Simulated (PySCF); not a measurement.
# ErB3H12: results and run times by method

ErB3H12 has 16 atoms, and is taken here as neutral and with spin multiplicity 1. A run at the B3LYP level (135 basis functions) finished in 20 s in PySCF, on 4 threads of an Intel Xeon at 2.5 GHz (Skylake/Cascade Lake), building on an earlier run. Every run below took under a minute.

Neighbour distances: Er–B 2.41 Å, Er–H 2.23 to 2.26 Å, B–H 1.20 to 1.26 Å. Single points with forces, run with PySCF 2.14.0. Settings: Er lcecp-1-SVP with ECP57, B def2-SVP, H def2-SVP (135 functions); density fitting; 11 f electrons in the core, outside the multiplicity; started from an earlier run.
- PBE: 5.9 s on 4 threads of an Arm Neoverse V2; energy −119.83307 hartree, HOMO–LUMO gap 4.74 eV
- HF: 2.5 s on 4 threads of an Arm Neoverse V2; energy −118.81228 hartree, HOMO–LUMO gap 12.93 eV
- B3LYP: 20 s on 4 threads of an Intel Xeon at 2.5 GHz (Skylake/Cascade Lake); energy −120.03684 hartree, HOMO–LUMO gap 6.34 eV
- CAM-B3LYP: 7.5 s on 4 threads of an Arm Neoverse V2; energy −119.89096 hartree, HOMO–LUMO gap 9.10 eV
- TPSSh: 10 s on 4 threads of an Arm Neoverse V2; energy −120.05381 hartree, HOMO–LUMO gap 6.08 eV

No ratio to PBE is drawn for B3LYP, CAM-B3LYP or TPSSh, because of different hardware or a start from an earlier run.

The B3LYP run was launched with `OMP_NUM_THREADS=4 python run.py`.

Times are wall-clock times, each measured once on a host shared with other jobs, which makes it rough. The results hold for the settings shown, and need not be converged.
